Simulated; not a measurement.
# C6H7N2P at 3 levels of theory: results, times and hardware

C6H7N2P (SMILES C#Cc1pcnn1CC) has 16 atoms, and is taken here as neutral and with spin multiplicity 1. A run at the CCSD(T)/def2-SVP level (165 basis functions) took 62 s, on 4 threads of an Arm Neoverse V1. Every run below took under five minutes.

Neighbour distances include: C–P 1.76 to 1.77 Å, N–N 1.33 Å, C–N 1.32 to 1.47 Å, C–C 1.22 to 1.53 Å. Single points, run with an electronic-structure code. Hardware for each run: 4 threads of an Arm Neoverse V1.
- MP2 (def2-TZVPP, 388 functions; 13 frozen orbitals): 17 s; energy −682.46965 hartree, correlation energy −1.51867 hartree
- CCSD(T) (def2-SVP, 165 functions; 13 frozen orbitals): 62 s; energy −681.80480 hartree, correlation energy −1.35033 hartree

No cost ratio is given, since the runs differ in settings.

Another geometry was used too. Neighbour distances include: C–P 1.74 to 1.76 Å, N–N 1.31 Å, C–N 1.31 to 1.44 Å, C–C 1.20 to 1.53 Å. Single point, run with an electronic-structure code. Settings: def2-SVP (165 functions); no search from other starts. r²SCAN-D4 took 2.8 s on 4 threads of an Arm Neoverse V1. Result: energy −683.04357 hartree.

The CCSD(T)/def2-SVP run was launched with `dft run input.yaml --threads 4 --pin off --max-ram 7830MiB --events-out events.jsonl --progress --plain --runs-dir runs`.

Each time is the wall time of a single run on a shared host, where other jobs can slow it. The program was a development build of December 2026, and later builds may differ in speed. Unless noted, its times include a search for a lower state from other starts. The results hold for the settings shown, and need not be converged.
